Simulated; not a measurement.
# Timings for Ni2TeF4: PBE and r²SCAN

The system is a crystal of composition Ni2TeF4. A run at the r²SCAN level (7 atoms, 6×6×8 k mesh) took 4.2 min, on 1 thread of an Intel Xeon Platinum 8375C (Ice Lake). Every run below took under five minutes.

Starting cell: 7 atoms, space group P6/mmm, edges of 4.151, 4.151 and 7.909 Å, angles of 90°, 90° and 120°, 16.86 Å³ per atom. Relaxation of cell and atoms, computed with an electronic-structure code. Further output: populations. Settings: plane waves to 420 eV with PAW; a 3×3×2 k mesh; spin-polarised. PBE took 80 s on 1 thread of an Intel Xeon Platinum 8375C (Ice Lake). Result: relaxed volume 15.32 Å³/atom, no gap, net moment 4.21 μB.

Another cell: 7 atoms, space group P6/mmm, edges of 6.476, 6.476 and 4.332 Å, angles of 90°, 90° and 120°, 22.47 Å³ per atom. Single point with forces, stress and populations, run with an electronic-structure code. Settings: plane waves to 500 eV with PAW; a 6×6×8 k mesh; spin-polarised. r²SCAN took 4.2 min on 1 thread of an Intel Xeon Platinum 8375C (Ice Lake). Result: no gap, pressure −1.7 GPa, net moment 4.00 μB.

The r²SCAN run was launched with `dft run input.yaml --threads 1 --pin off --max-ram 2560MiB --backend cpu --events-out ev --progress --plain --runs-dir out`.

Times are wall-clock times, each measured once on a shared host, where other jobs can slow it. The times of the program are those of a development build of December 2026. With spin, its times can include a search for a lower state. The 3×3×2 mesh is coarse, and a denser one would cost more. Some runs may not have reached the lowest state. Results belong to these settings; their convergence is not shown here.
